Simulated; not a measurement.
The cost of calculations on CBFTe

CBFTe (SMILES F[B-]1=C=[Te+]1) has 4 atoms, and is taken here as neutral and with spin multiplicity 1. A run at the CCSD(T)/def2-TZVPP level (143 basis functions) took 71 s, on 1 thread of an Arm Neoverse V1. Every run below took under five minutes.

Neighbour distances: C–Te 2.16 Å, B–Te 2.17 Å, B–F 1.31 Å, B–C 1.52 Å. Single points, computed with an electronic-structure code. Settings: core potential. Each run used 1 thread of an Arm Neoverse V1.

Method   Basis                       Energy (hartree)  Correlation energy (hartree)  HOMO–LUMO gap (eV)  Dipole (D)  Wall time  Notes
PBE0     def2-TZVPD (173 functions)  −430.65339        –                             2.61                2.36        7.5 s      also forces
CCSD(T)  def2-TZVPP (143 functions)  −429.94498        −0.96360                      –                   –           71 s       7 frozen orbitals

No cost ratio is given, since the runs differ in settings.

Another geometry was used too. Neighbour distances: C–Te 2.09 Å, B–Te 2.15 Å, B–F 1.30 Å, B–C 1.49 Å. Single point, run with an electronic-structure code. Settings: def2-SVP (68 functions); no search from other starts; core potential. r²SCAN-D4 took 2.0 s on 1 thread of an Arm Neoverse V1. Result: energy −430.63761 hartree.

The CCSD(T)/def2-TZVPP run was launched with:
    dft run input.yaml --threads 1 --pin off --max-ram 2610MiB --events-out events.jsonl --progress --plain --runs-dir runs

Times are wall-clock times, each measured once on a host shared with other jobs, which makes it rough. The times of the program are those of a development build of December 2026. Unless noted, its times include a search for a lower state from other starts. Results belong to these settings; their convergence is not shown here.
